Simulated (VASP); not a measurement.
# How long does r²SCAN take for SrCaCuBiO6?

The system is a crystal of composition SrCaCuBiO6. A run at the r²SCAN level (10 atoms, 5×5×5 k mesh) needed 18 min in VASP, with 1 MPI rank on an AMD EPYC 7R43 (Zen 3).

Cell: 10 atoms, space group F-43m, edges of 5.738 Å, angles of 60°, 13.36 Å³ per atom. Single points with forces and stress, run with VASP 6.6.1. Settings: a 5×5×5 k mesh; no spin polarisation.
- LDA (plane waves to 600 eV with PAW (Bi_d, Ca_sv, Cu, O, Sr_sv)): 2.6 min with 1 MPI rank on an Intel Xeon Platinum 8481C (Sapphire Rapids); no gap, pressure −10.6 GPa, largest force 0.106 eV/Å
- r²SCAN (plane waves to 520 eV with PAW (Bi_d, Ca_sv, Cu, O, Sr_sv)): 18 min with 1 MPI rank on an AMD EPYC 7R43 (Zen 3); no gap, pressure −5.4 GPa, largest force 0.369 eV/Å

No ratio is drawn from the two times, since the runs differ in hardware and settings. The time of r²SCAN includes a first step with PBE, which took 4.8 min.

Each step of the r²SCAN run was launched with `mpirun -np 1 vasp_std > vasp.out`.

Each time is the wall time of a single run on a host shared with other jobs, which makes it rough. The results hold for the settings shown, and need not be converged.
